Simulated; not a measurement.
# Timings for C27H18N2Te6: PBE, PBE0 and more

C27H18N2Te6 has 53 atoms, and is taken here with a charge of +1 and with spin multiplicity 2. A run at the PBE0-D4/def2-SVP level (652 basis functions) needed 25 s, on one NVIDIA H100 GPU and 2 threads of an AMD EPYC 7R13 (Zen 3). Every run below took under a minute.

Neighbour distances: C–Te 2.10 to 2.12 Å, C–N 1.17 to 1.45 Å, C–C 1.39 to 1.43 Å, C–H 1.09 to 1.11 Å. Single points, run with an electronic-structure code. Settings: def2-SVP (652 functions); unrestricted; no search from other starts; density fitting; core potential. Hardware for each run: one NVIDIA H100 GPU and 2 threads of an AMD EPYC 7R13 (Zen 3).
- BLYP-D4 (started from an earlier run): 13 s; energy −2755.56850 hartree
- PBE-D4 (started from an earlier run): 13 s; energy −2754.79935 hartree
- PBE0-D4: 25 s; energy −2754.93065 hartree

No ratio to PBE-D4 is drawn for PBE0-D4, since the runs differ in settings.

The starting geometry is the same as above. Geometry optimisation, computed with an electronic-structure code. Settings: def2-SVP (652 functions); unrestricted; no search from other starts; density fitting; core potential. r²SCAN-D4 took 51 s on one NVIDIA H100 GPU and 2 threads of an AMD EPYC 7R13 (Zen 3). Result: energy −2756.14631 hartree.

The PBE0-D4 run was launched with `dft run in.yaml --threads 2 --pin off --events-out ev --progress --plain --max-ram 32768MiB --backend cuda --devices 0, --max-vram 18GiB`.

Each time is the wall time of a single run on a shared host, where other jobs can slow it. Other jobs may have used the GPU too. The times of the program are those of a development build of December 2026. The results hold for the settings shown, and need not be converged.
